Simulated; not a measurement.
# The cost of calculations on CHBCl

CHBCl has 4 atoms, and is taken here with a charge of +1 and with spin multiplicity 3, which need not be its ground state. A run at the CCSDT(Q)/cc-pVDZ level (51 basis functions) took 52 s, on 1 thread of an Intel Xeon Platinum 8488C (Sapphire Rapids). Every run below took under a minute.

Neighbour distances: C–Cl 1.72 Å, B–C 1.48 Å, C–H 1.09 Å. Single points, computed with an electronic-structure code. Settings: cc-pVDZ (51 functions). Each run used 1 thread of an Intel Xeon Platinum 8488C (Sapphire Rapids).

| Method | Energy (hartree) | Correlation energy (hartree) | Wall time | Notes |
| --- | --- | --- | --- | --- |
| PBE | −522.99133 | – | 0.78 s | unrestricted |
| r²SCAN | −523.20338 | – | 1.8 s | unrestricted |
| HF | −522.20524 | – | 0.51 s | unrestricted |
| HSE06 | −523.02301 | – | 1.3 s | unrestricted |
| PBE0 | −523.03426 | – | 1.2 s | unrestricted |
| ωB97M-V | −523.21418 | – | 4.0 s | unrestricted |
| B2PLYP | −523.05172 | – | 1.4 s | 7 frozen orbitals; unrestricted |
| RPA@PBE | −522.67933 | −0.50315 | 1.3 s | 7 frozen orbitals; unrestricted |
| SC-NEVPT2(10,10) | −522.48606 | – | 15 s | frozen core; restricted open-shell |
| CCSD(T) | −522.52827 | −0.32303 | 5.0 s | 7 frozen orbitals; unrestricted |
| CCSDT(Q) | −522.53057 | −0.32533 | 52 s | 7 frozen orbitals; unrestricted |

No ratio to PBE is drawn for the higher levels, because of different settings or searches for a lower state. CCSDT(Q) lies 2.30 millihartree below CCSD(T).

The CCSDT(Q) run was launched with `dft run in.yaml --threads 1 --pin off --events-out ev --progress --plain --max-ram 2393MiB`.

Times are wall-clock times, each measured once on a host shared with other jobs, which makes it rough. The program was a development build of December 2026, and later builds may differ in speed. Unless noted, its times include a search for a lower state from other starts. The results hold for the settings shown, and need not be converged.
